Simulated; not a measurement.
# GeSi3H2 at 2 levels of theory: results, times and hardware

GeSi3H2 (SMILES [Si]=[Si]=[Ge]=[SiH2]) has 6 atoms, and is taken here as neutral and with spin multiplicity 3, which need not be its ground state. A run at the r²SCAN-D4/def2-SVP level (96 basis functions) needed 3.9 s, on 1 thread of an Intel Xeon 6975P-C (Granite Rapids). Every run below took under ten seconds.

Neighbour distances: Ge–Si 2.24 to 2.34 Å, Si–Si 2.19 Å, Si–H 1.47 to 1.48 Å. Single points, computed with an electronic-structure code. Settings: unrestricted. Each run used 1 thread of an Intel Xeon 6975P-C (Granite Rapids).
- r²SCAN-D4 (def2-SVP, 96 functions; no search from other starts): 3.9 s; energy −2945.94140 hartree
- HF (STO-3G, 47 functions): 6.6 s; energy −2909.48613 hartree

No ratio is drawn from the two times, since the runs differ in settings. ⟨S²⟩ of the unrestricted determinant reaches 2.53, against 2.00 for a pure spin state.

The r²SCAN-D4/def2-SVP run was launched with `dft run input.yaml --threads 1 --pin off --max-ram 2610MiB --events-out events.jsonl --progress --plain --runs-dir runs`.

Each time is the wall time of a single run on a shared host, where other jobs can slow it. The times of the program are those of a development build of December 2026. Unless noted, its times include a search for a lower state from other starts. Results belong to these settings; their convergence is not shown here.
